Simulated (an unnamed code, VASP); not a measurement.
# The cost of calculations on TiO2

The system is a periodic cell of composition TiO2. A run at the HSE06 level (24 atoms, 1×1×1 shifted k mesh) took 9.1 s in the unnamed code, on one NVIDIA H100 GPU and 2 threads of an AMD EPYC 7R13 (Zen 3).

Cell: 24 atoms, space group P4_2/mnm, edges of 6.567, 6.567 and 5.928 Å, angles of 90°, 10.65 Å³ per atom. Single points with forces, computed with the unnamed code. Settings: no spin polarisation. Each run used one NVIDIA H100 GPU and 2 threads of an AMD EPYC 7R13 (Zen 3).

| Method | Basis | k mesh | Gap (eV) | Pressure (GPa) | Largest force (eV/Å) | Wall time | Notes |
| --- | --- | --- | --- | --- | --- | --- | --- |
| PBE | PAW, 420 eV | 1×1×1 shifted | 2.42 | – | 0.032 | 3.6 s |  |
| r²SCAN | PAW, 500 eV | 1×1×1 shifted | 2.76 | −5.4 | 0.064 | 1.9 s | also stress |
| HSE06 | PAW, 420 eV | 1×1×1 shifted | 3.99 | −8.3 | 0.217 | 9.1 s | also stress |
| PBE0 | PAW, 420 eV | 1×1×1 | 3.96 | −4.9 | 0.075 | 7.0 s | also stress |

No ratio to PBE is drawn for r²SCAN, HSE06 or PBE0, since the runs differ in settings. The gap is 1.57 eV wider with HSE06 than with PBE.

Another cell: 24 atoms, space group P4_2/mnm, edges of 6.567, 6.567 and 5.927 Å, angles of 90°, 10.65 Å³ per atom. Single points with forces and stress, computed with VASP 6.6.1. Settings: no spin polarisation.

| Method | Basis | k mesh | Pressure (GPa) | Largest force (eV/Å) | Notes |
| --- | --- | --- | --- | --- | --- |
| PBE | PAW (O, Ti_sv), 600 eV | 1×1×1 | 4.2 | 0.343 |  |
| r²SCAN | PAW (O, Ti_sv), 770 eV | 1×1×1 shifted | −4.2 | 0.040 | symmetry off; also fields on a grid |
| PBE0 | PAW (O, Ti_sv), 520 eV | 1×1×1 | −5.1 | 0.115 | PRECFOCK = Fast |

Each step of the PBE0 (VASP) run was launched with `mpirun -np 1 vasp_gam > vasp.out`.

Times are wall-clock times, each measured once on a shared host, where other jobs can slow it. Other jobs may have used the GPU too. The unnamed code was a development build of December 2026, and later builds may differ in speed. Gaps are read on the k mesh, which can miss the band edges. The 1×1×1 mesh is coarse, and a denser one would cost more. The results hold for the settings shown, and need not be converged.
